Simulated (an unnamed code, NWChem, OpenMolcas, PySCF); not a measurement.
# Timings for CH7BNP: PBE, CCSD(T) and more

CH7BNP (SMILES CB(N)P) has 11 atoms, and is taken here as neutral and with spin multiplicity 1. A run at the CCSD(T)/def2-TZVPP level (233 basis functions) finished in 7.6 min in the unnamed code, on 2 threads of an Arm Neoverse V2.

Neighbour distances include: B–P 1.94 Å, B–N 1.39 Å, B–C 1.57 Å, P–H 1.42 Å. Single points, run with the unnamed code. Each run used 2 threads of an Arm Neoverse V2.

| Method | Basis | Energy (hartree) | Correlation energy (hartree) | HOMO–LUMO gap (eV) | Dipole (D) | Wall time | Notes |
| --- | --- | --- | --- | --- | --- | --- | --- |
| LDA | def2-TZVPP (233 functions) | −460.98235 | – | 5.06 | – | 1.6 s |  |
| BLYP-D4 | def2-TZVPP (233 functions) | −463.33798 | – | 5.13 | – | 3.0 s |  |
| B97M-V | def2-TZVPP (233 functions) | −463.30556 | – | 5.75 | – | 13 s |  |
| r²SCAN-D4 | def2-TZVPP (233 functions) | −463.28751 | – | 5.72 | 2.32 | 7.0 s | also forces |
| CAM-B3LYP-D4 | def2-TZVPP (233 functions) | −463.33413 | – | 9.44 | – | 4.5 s |  |
| HSE06-D4 | def2-TZVPP (233 functions) | −463.09732 | – | 6.43 | – | 4.3 s |  |
| PBE0-D4 | def2-TZVPP (233 functions) | −463.11246 | – | 7.21 | – | 3.9 s |  |
| PBE-QIDH | def2-TZVPP (233 functions) | −463.00255 | – | – | – | 8.0 s | 8 frozen orbitals |
| MP2 | def2-QZVPP (451 functions) | −462.64374 | −0.69723 | – | – | 30 s | 8 frozen orbitals |
| RPA@PBE | def2-TZVPP (233 functions) | −463.00945 | −1.12183 | – | – | 7.5 s | 8 frozen orbitals |
| CCSD(T) | def2-TZVPP (233 functions) | −462.66067 | −0.72984 | – | – | 7.6 min | 8 frozen orbitals |

With matching settings and hardware, PBE-QIDH/def2-TZVPP took about 4.9 times as long as LDA/def2-TZVPP, RPA@PBE/def2-TZVPP about 4.6 times and CCSD(T)/def2-TZVPP about 270 times. No ratio to LDA/def2-TZVPP is drawn for r²SCAN-D4/def2-TZVPP or MP2/def2-QZVPP, since the runs differ in settings.

Neighbour distances include: B–P 1.94 Å, B–N 1.39 Å, B–C 1.57 Å, P–H 1.42 Å. Single points, computed with OpenMolcas 26.06. Settings: def2-SVP (95 functions). Each run used 1 thread of an AMD EPYC 7R43 (Zen 3).

| Method | Energy (hartree) | Correlation energy (hartree) | HOMO–LUMO gap (eV) | Dipole (D) | Notes |
| --- | --- | --- | --- | --- | --- |
| PBE | −462.79644 | – | 5.25 | 2.54 | also forces |
| r²SCAN | −463.02894 | – | 5.83 | 2.57 | also forces |
| HF | −461.67724 | – | 13.53 | 2.48 | also forces |
| PBE0 | −462.85258 | – | 7.36 | 2.55 | also forces |
| B2PLYP | −462.85286 | – | – | – | 8 frozen orbitals |
| MP2 | −462.20207 | −0.52483 | – | – | 8 frozen orbitals |
| CCSD(T) | −462.27477 | −0.59754 | – | – | 8 frozen orbitals |

MP2 gives 88 % of the correlation energy of CCSD(T).

The geometry is the same as just above. Single points, computed with NWChem 7.3.0. Settings: def2-SVP (95 functions). Each one ran with 1 thread of an Intel Xeon 6975P-C (Granite Rapids).

| Method | Energy (hartree) | Correlation energy (hartree) | HOMO–LUMO gap (eV) | Dipole (D) | Notes |
| --- | --- | --- | --- | --- | --- |
| PBE | −462.79644 | – | 5.25 | 2.54 | also forces |
| HF | −461.67724 | – | 13.53 | 2.48 | also forces |
| B3LYP | −463.15722 | – | 6.93 | 2.47 | also forces |
| MP2 | −462.20207 | −0.52483 | – | – | 8 frozen orbitals; also forces |
| CCSD(T) | −462.27477 | −0.59754 | – | – | 8 frozen orbitals |

MP2 gives 88 % of the correlation energy of CCSD(T).

The geometry is the same as just above. Single points with forces, computed with PySCF 2.14.0. Each one ran with 1 thread of an Arm Neoverse V2.

| Method | Basis | Energy (hartree) | Correlation energy (hartree) | HOMO–LUMO gap (eV) | Dipole (D) | Notes |
| --- | --- | --- | --- | --- | --- | --- |
| PBE | 6-31G** (95 functions) | −462.97345 | – | 5.34 | 2.69 |  |
| TPSS | def2-SVPD (140 functions) | −463.19315 | – | 5.34 | 2.31 |  |
| HF | def2-SVP (95 functions) | −461.67724 | – | 13.53 | 2.48 |  |
| PBE0 | def2-SVP (95 functions) | −462.85258 | – | 7.36 | 2.55 |  |
| MP2 | STO-3G (31 functions) | −456.74046 | −0.17518 | – | – | 8 frozen orbitals |

The CCSD(T)/def2-TZVPP run was launched with `dft run in.yaml --threads 2 --pin off --events-out ev --progress --plain --max-ram 4352MiB`.

Each time is the wall time of a single run on a shared host, where other jobs can slow it. The unnamed code was a development build of December 2026, and later builds may differ in speed. Unless noted, its times include a search for a lower state from other starts. The results hold for the settings shown, and need not be converged.
